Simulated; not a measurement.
Timings for Ge35Se36: r²SCAN and HSE06

The system is a supercell of composition Ge35Se36 with a charge of −1 per cell. A run at the HSE06 level (71 atoms, 1×1×1 shifted k mesh) needed 76 s, on one NVIDIA H100 GPU and 4 threads of an AMD EPYC 7R13 (Zen 3). Every run below took under five minutes.

Cell: 71 atoms, edges of 11.219, 11.653 and 13.569 Å, angles of 90°, 24.99 Å³ per atom. Single points with forces, computed with an electronic-structure code. Settings: a 1×1×1 shifted k mesh; spin-polarised; total moment held. Each one ran with one NVIDIA H100 GPU and 4 threads of an AMD EPYC 7R13 (Zen 3).

Method  Basis                         Gap (eV)  Largest force (eV/Å)  Net moment (μB)  Wall time
r²SCAN  PAW (an earlier set), 500 eV  0.08      0.341                 1.00             10 s
HSE06   PAW (an earlier set), 420 eV  –         0.324                 –                76 s

No cost ratio is given, since the runs differ in settings. At one k point in this cell, the results of HSE06 may be off.

Each time is the wall time of a single run on a shared host, where other jobs can slow it. Other jobs may have used the GPU too. The times of the program are those of a development build of December 2026. With spin, its times can include a search for a lower state. Gaps lie between the cell's highest filled and lowest empty level on the k mesh. Results belong to these settings; their convergence is not shown here.
